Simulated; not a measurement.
# How long does CCSD(T) take for CH7AlFNSi?

CH7AlFNSi has 12 atoms, and is taken here as neutral and with spin multiplicity 1. A run at the CCSD(T)/def2-TZVPP level (275 basis functions) needed 2.9 min, on 4 threads of an Arm Neoverse V1. Every run below took under five minutes.

Neighbour distances include: Al–F 2.01 Å, Si–N 1.69 Å, Si–C 1.92 Å, Al–N 1.83 Å. Single points, computed with an electronic-structure code. Each one ran with 4 threads of an Arm Neoverse V1.

| Method | Basis | Energy (hartree) | Correlation energy (hartree) | HOMO–LUMO gap (eV) | Dipole (D) | Wall time | Notes |
| --- | --- | --- | --- | --- | --- | --- | --- |
| PBE-D4 | def2-TZVPP (275 functions) | −728.47253 | – | 4.33 | 2.59 | 3.0 s | also forces |
| r²SCAN-D4 | def2-TZVPP (275 functions) | −728.83295 | – | 4.98 | 2.72 | 6.0 s | also forces |
| PBE0-D4 | def2-TZVPP (275 functions) | −728.53778 | – | 6.65 | – | 3.6 s |  |
| ωB97M-V | def2-TZVPP (275 functions) | −728.87097 | – | 10.72 | 2.81 | 14 s | also forces |
| ωB97X-V | def2-TZVPP (275 functions) | −728.83694 | – | 11.15 | – | 9.5 s |  |
| B2PLYP | def2-TZVPP (275 functions) | −728.60893 | – | – | – | 6.0 s | 13 frozen orbitals |
| MP2 | def2-QZVPP (521 functions) | −727.76877 | −0.90474 | – | – | 26 s | 13 frozen orbitals |
| CCSD(T) | def2-TZVPP (275 functions) | −727.75558 | −0.91770 | – | – | 2.9 min | 13 frozen orbitals |

On like hardware and at like settings, r²SCAN-D4/def2-TZVPP took about 2.0 times as long as PBE-D4/def2-TZVPP, and ωB97M-V/def2-TZVPP about 4.6 times. No ratio to PBE-D4/def2-TZVPP is drawn for the other higher levels, since the runs differ in settings.

The CCSD(T)/def2-TZVPP run was launched with `dft run in.yaml --threads 4 --pin off --events-out ev --progress --plain --max-ram 10444MiB`.

Each time is the wall time of a single run on a host shared with other jobs, which makes it rough. The times of the program are those of a development build of December 2026. Unless noted, its times include a search for a lower state from other starts. The results hold for the settings shown, and need not be converged.
